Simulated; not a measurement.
# NaAg3 at 2 levels of theory: results, times and hardware

The system is a crystal of composition NaAg3. A relaxation of cell and atoms at the r²SCAN level (8 atoms, 8×8×8 k mesh) needed 3.8 min, on 1 thread of an Intel Xeon 6975P-C (Granite Rapids). Every run below took under five minutes.

Starting cell: 8 atoms, space group R-3m, edges of 6.070 Å, angles of 109.5°, 21.52 Å³ per atom. Relaxation of cell and atoms, run with an electronic-structure code. Settings: plane waves to 500 eV with PAW; an 8×8×8 k mesh; no spin polarisation. r²SCAN took 3.8 min on 1 thread of an Intel Xeon 6975P-C (Granite Rapids). Result: relaxed volume 18.40 Å³/atom, no gap.

Starting cell: 8 atoms, space group R-3m, edges of 6.107 Å, angles of 109.5°, 21.92 Å³ per atom. Relaxation of cell and atoms, run with an electronic-structure code. Settings: plane waves to 420 eV with PAW; an 8×8×8 k mesh; no spin polarisation. PBE took 3.6 min on 1 thread of an Arm Neoverse V1. Result: relaxed volume 19.09 Å³/atom, no gap.

The r²SCAN run was launched with `dft run input.yaml --threads 1 --pin off --max-ram 2560MiB --backend cpu --events-out ev --progress --plain --runs-dir out`.

Times are wall-clock times, each measured once on a shared host, where other jobs can slow it. The times of the program are those of a development build of December 2026. Results belong to these settings; their convergence is not shown here.
